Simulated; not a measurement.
# The cost of calculations on CGaMgN

CGaMgN has 4 atoms, and is taken here as neutral and with spin multiplicity 1. A run at the r²SCAN-D4/def2-SVP level (78 basis functions) took 2.7 s, on 1 thread of an Arm Neoverse V1. Every run below took under ten seconds.

Neighbour distances: Mg–Ga 2.66 Å, Ga–N 1.99 Å, Mg–N 2.63 Å, C–N 1.18 Å. Single points, computed with an electronic-structure code. Each one ran with 1 thread of an Arm Neoverse V1.

| Method | Basis | Energy (hartree) | Wall time | Notes |
| --- | --- | --- | --- | --- |
| r²SCAN-D4 | def2-SVP (78 functions) | −2217.27644 | 2.7 s | no search from other starts |
| HF | STO-3G (37 functions) | −2189.03521 | 0.97 s |  |

No cost ratio is given, since the runs differ in settings.

The r²SCAN-D4/def2-SVP run was launched with `dft run input.yaml --threads 1 --pin off --max-ram 2610MiB --events-out events.jsonl --progress --plain --runs-dir runs`.

Times are wall-clock times, each measured once on a host shared with other jobs, which makes it rough. The times of the program are those of a development build of December 2026. Unless noted, its times include a search for a lower state from other starts. The results hold for the settings shown, and need not be converged.
